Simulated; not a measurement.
What r²SCAN0 and ωB97 cost for CH4GaNSe

CH4GaNSe has 8 atoms, and is taken here with a charge of +1 and with spin multiplicity 2. A run at the ωB97/def2-TZVPD level (221 basis functions) finished in 43 s, on 4 threads of an Arm Neoverse V2. Every run below took under a minute.

Neighbour distances include: Ga–Se 2.29 Å, C–Se 2.06 Å, Ga–N 1.79 Å, Ga–C 1.92 Å. Single points with forces, run with an electronic-structure code. Hardware for each run: 4 threads of an Arm Neoverse V2.

Method              Basis                       Energy (hartree)  Wall time  Notes
r²SCAN0-D3(BJ)-ATM  STO-3G (50 functions)       −4371.21322       34 s       restricted open-shell
ωB97                def2-TZVPD (221 functions)  −4421.70000       43 s       unrestricted

No ratio is drawn from the two times, since the runs differ in settings.

The ωB97/def2-TZVPD run was launched with:
    dft run in.yaml --threads 4 --pin off --events-out ev --progress --plain --max-ram 10444MiB

Each time is the wall time of a single run on a host shared with other jobs, which makes it rough. The program was a development build of December 2026, and later builds may differ in speed. Unless noted, its times include a search for a lower state from other starts. The results hold for the settings shown, and need not be converged.
